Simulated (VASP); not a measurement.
# The cost of calculations on Th3Si

The system is a crystal of composition Th3Si. A run at the r²SCAN level (4 atoms, 8×8×8 k mesh) took 15 min in VASP, with 1 MPI rank on an Intel Xeon.

Cell: 4 atoms, space group Pm-3m, edges of 4.785 Å, angles of 90°, 27.39 Å³ per atom. Single points, run with VASP 6.6.1. Settings: an 8×8×8 k mesh; no spin polarisation.
- PBE (plane waves to 500 eV with PAW (Si, Th)): 74 s with 1 MPI rank on an AMD EPYC (Zen 5); no gap, pressure 0.2 GPa
- PBEsol (plane waves to 500 eV with PAW (Si, Th)): 71 s with 1 MPI rank on an AMD EPYC (Zen 5); no gap, pressure −3.1 GPa
- r²SCAN (plane waves to 800 eV with PAW (Si, Th)): 15 min with 1 MPI rank on an Intel Xeon; no gap, pressure 0.2 GPa

No ratio to PBE is drawn for r²SCAN, since the runs differ in hardware and settings. The time of r²SCAN includes a first step with PBE, which took 3.1 min.

Each step of the r²SCAN run was launched with `mpirun -np 1 vasp_std > vasp.out`.

Times are wall-clock times, each measured once on a shared host, where other jobs can slow it. The results hold for the settings shown, and need not be converged.
